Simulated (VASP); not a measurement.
# How long does r²SCAN take for Mn2N?

The system is a periodic cell of composition Mn2N. A run at the r²SCAN level (3 atoms, 3×3×3 k mesh) finished in 43 s in VASP, with 1 MPI rank on an AMD EPYC 9R14 (Zen 4). Every run below took under a minute.

Cell: 3 atoms, space group P1, edges of 3.197, 3.416 and 3.274 Å, angles of 65°, 64.5° and 62.2°, 9.15 Å³ per atom. Single points with forces and stress, run with VASP 6.6.1. Settings: a 3×3×3 k mesh; no spin polarisation. Each run used 1 MPI rank on an AMD EPYC 9R14 (Zen 4).
- PBE (plane waves to 600 eV with PAW (Mn_pv, N); also fields on a grid): 11 s; no gap, pressure 19.1 GPa, largest force 4.119 eV/Å
- r²SCAN (plane waves to 660 eV with PAW (Mn_pv, N)): 43 s; no gap, pressure 12.7 GPa, largest force 4.216 eV/Å

No ratio is drawn from the two times, since the runs differ in settings. The forces show that the atoms are well away from equilibrium. The time of r²SCAN includes a first step with PBE, which took 9.6 s.

Each step of the r²SCAN run was launched with `mpirun -np 1 vasp_std > vasp.out`.

Each time is the wall time of a single run on a host shared with other jobs, which makes it rough. The 3×3×3 mesh is coarse, and a denser one would cost more. Results belong to these settings; their convergence is not shown here.
